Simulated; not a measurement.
# How long does r²SCAN take for Cs?

The system is a periodic cell of composition Cs. A run at the r²SCAN level (1 atom, 12×12×12 k mesh) took 3.5 min, on 1 thread of an Arm Neoverse N1. Every run below took under five minutes.

Cell: 1 atom, edges of 5.757, 5.369 and 5.396 Å, angles of 64.7°, 57.4° and 57.9°, 116.72 Å³ per atom. Single points with forces, stress, bands on a path, DOS, Bader charges, populations and fields on a grid, computed with an electronic-structure code. Settings: a 12×12×12 k mesh; no spin polarisation. Hardware for each run: 1 thread of an Arm Neoverse N1.
- PBE (plane waves to 420 eV with PAW): 92 s; no gap, pressure 0.0 GPa
- r²SCAN (plane waves to 500 eV with PAW): 3.5 min; no gap, pressure 0.1 GPa

No ratio is drawn from the two times, since the runs differ in settings.

The r²SCAN run was launched with `dft run input.yaml --threads 1 --pin off --max-ram 2560MiB --backend cpu --events-out ev --progress --plain --runs-dir out`.

Each time is the wall time of a single run on a shared host, where other jobs can slow it. The times of the program are those of a development build of December 2026. Results belong to these settings; their convergence is not shown here.
